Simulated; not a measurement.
CHNaOSn: results and run times by method

CHNaOSn has 5 atoms, and is taken here as neutral and with spin multiplicity 1. A run at the CCSD(T)/def2-TZVPP level (158 basis functions) finished in 3.7 min, on 1 thread of an Intel Xeon at 2.5 GHz (Skylake/Cascade Lake). Every run below took under five minutes.

Neighbour distances include: Na–Sn 3.12 Å, Sn–C 2.13 Å, Na–O 2.02 Å, Na–C 2.45 Å. Single points, run with an electronic-structure code. Each run used 1 thread of an Intel Xeon at 2.5 GHz (Skylake/Cascade Lake).

Method     Basis                    Energy (hartree)  Wall time  Notes
r²SCAN-D4  def2-SVP (74 functions)  −490.33509        4.5 s      no search from other starts; core potential
HF         STO-3G (47 functions)    −6234.86321       2.5 s

No cost ratio is given, since the runs differ in settings.

Another geometry was used too. Neighbour distances include: Na–Sn 3.08 Å, Sn–C 2.23 Å, Na–O 2.27 Å, Na–C 2.67 Å. Single point, run with an electronic-structure code. Settings: def2-TZVPP (158 functions); core potential. CCSD(T) (7 frozen orbitals) took 3.7 min on 1 thread of an Intel Xeon at 2.5 GHz (Skylake/Cascade Lake). Result: energy −489.43476 hartree, correlation energy −0.90545 hartree.

The CCSD(T)/def2-TZVPP run was launched with:
    dft run input.yaml --threads 1 --pin off --max-ram 2610MiB --events-out events.jsonl --progress --plain --runs-dir runs

Times are wall-clock times, each measured once on a host shared with other jobs, which makes it rough. The times of the program are those of a development build of December 2026. Unless noted, its times include a search for a lower state from other starts. Results belong to these settings; their convergence is not shown here.
